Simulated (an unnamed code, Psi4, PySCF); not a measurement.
# BF: results and run times by method

BF has 2 atoms, and is taken here with a charge of −1 and with spin multiplicity 2. A run at the CCSDT(Q)/aug-cc-pVDZ level (46 basis functions) needed 50 s in the unnamed code, on 1 thread of an Arm Neoverse V2.

Neighbour distances: B–F 1.40 Å. Single points, run with the unnamed code.

| Method | Basis | Energy (hartree) | Correlation energy (hartree) | Wall time | Hardware | Notes |
| --- | --- | --- | --- | --- | --- | --- |
| PBE | aug-cc-pVDZ (46 functions) | −124.52110 | – | 2.7 s | 1 thread, Arm Neoverse V2 | unrestricted |
| B97M-V | aug-cc-pVDZ (46 functions) | −124.62826 | – | 11 s | 1 thread, Arm Neoverse V2 | unrestricted |
| r²SCAN | aug-cc-pVDZ (46 functions) | −124.59274 | – | 8.0 s | 1 thread, Arm Neoverse V2 | unrestricted |
| HF | aug-cc-pVDZ (46 functions) | −124.07112 | – | 1.3 s | 1 thread, Arm Neoverse V2 | unrestricted |
| B3LYP | aug-cc-pVDZ (46 functions) | −124.65984 | – | 2.9 s | 1 thread, Arm Neoverse V2 | unrestricted |
| PBE0 | aug-cc-pVDZ (46 functions) | −124.51886 | – | 2.6 s | 1 thread, Arm Neoverse V2 | unrestricted |
| ωB97M-V | aug-cc-pVDZ (46 functions) | −124.61928 | – | 3.3 s | 1 thread, Arm Neoverse V2 | unrestricted |
| B2PLYP | aug-cc-pVDZ (46 functions) | −124.55627 | – | 1.5 s | 1 thread, Arm Neoverse V2 | 2 frozen orbitals; unrestricted |
| RPA@PBE | aug-cc-pVDZ (46 functions) | −124.49962 | −0.44896 | 5.5 s | 1 thread, Arm Neoverse V2 | 2 frozen orbitals; unrestricted |
| FIC-NEVPT4(SD)(3,4) | cc-pVDZ (28 functions) | −124.30271 | – | 0.57 s | 1 thread, Arm Neoverse V2 | frozen core; restricted open-shell |
| CCSD(T) | aug-cc-pVDZ (46 functions) | −124.37523 | −0.30410 | 6.0 s | 1 thread, Arm Neoverse V2 | 2 frozen orbitals; unrestricted |
| CCSD(T) | aug-cc-pVTZ (92 functions) | −124.47794 | −0.37019 | 20 s | 1 × NVIDIA H100 + 2 threads, AMD EPYC 7R13 (Zen 3) | 2 frozen orbitals; unrestricted; also forces |
| CCSDT(Q) | aug-cc-pVDZ (46 functions) | −124.37668 | −0.30555 | 50 s | 1 thread, Arm Neoverse V2 | 2 frozen orbitals; unrestricted |

No ratio to PBE/aug-cc-pVDZ is drawn for the higher levels, because of different hardware or settings or searches for a lower state. The highest filled level lies above zero in at least one run, where the extra charge is then held only by the finite basis. CCSDT(Q)/aug-cc-pVDZ lies 1.45 millihartree below CCSD(T)/aug-cc-pVDZ.

Another geometry was used too. Neighbour distances: B–F 1.26 Å. Single points, computed with Psi4 1.11. Settings: def2-TZVPPD (77 functions); unrestricted.

| Method | Energy (hartree) | Correlation energy (hartree) | Notes |
| --- | --- | --- | --- |
| BLYP | −124.66407 | – |  |
| r²SCAN | −124.61551 | – |  |
| HF | −124.10019 | – | also forces |
| B3LYP | −124.68296 | – |  |
| DSD-PBEP86 | −124.49023 | – | 2 frozen orbitals; density fitting for correlation |
| MP2 | −124.43191 | −0.33172 | 2 frozen orbitals |
| MP3 | −124.43920 | −0.33901 | 2 frozen orbitals |
| CCSD(T) | −124.45713 | −0.35694 | 2 frozen orbitals |

The highest filled level lies above zero in at least one run, where the extra charge is then held only by the finite basis. MP2 gives 93 % of the correlation energy of CCSD(T).

The geometry is the same as just above. Single points, computed with the unnamed code. Settings: unrestricted.

| Method | Basis | Energy (hartree) | Wall time | Hardware | Notes |
| --- | --- | --- | --- | --- | --- |
| PBE | def2-TZVPPD (77 functions) | −124.54108 | 20 s | 1 thread, Arm Neoverse V1 |  |
| full CI | STO-3G (10 functions) | −122.08291 | 0.10 s | 1 thread, Intel Xeon 6975P-C (Granite Rapids) | 2 frozen orbitals |

No cost ratio is given, since the runs differ in hardware and settings. The highest filled level lies above zero in at least one run, where the extra charge is then held only by the finite basis.

The geometry is the same as just above. Single points, run with PySCF 2.14.0. Settings: def2-TZVPPD (77 functions); unrestricted. Each one ran with 1 thread of an Arm Neoverse V2.

| Method | Energy (hartree) | Correlation energy (hartree) | Notes |
| --- | --- | --- | --- |
| PBE | −124.54108 | – |  |
| r²SCAN | −124.61551 | – |  |
| PBE0 | −124.54185 | – |  |
| B2PLYP | −124.59710 | – | 2 frozen orbitals |
| CCSD(T) | −124.45713 | −0.35694 | 2 frozen orbitals |

The highest filled level lies above zero in at least one run, where the extra charge is then held only by the finite basis.

The CCSDT(Q)/aug-cc-pVDZ run was launched with `dft run in.yaml --threads 1 --pin off --events-out ev --progress --plain --max-ram 2393MiB`.

Each time is the wall time of a single run on a shared host, where other jobs can slow it. Other jobs may have used the GPU too. The times of the unnamed code are those of a development build of December 2026. Unless noted, its times include a search for a lower state from other starts. Results belong to these settings; their convergence is not shown here.
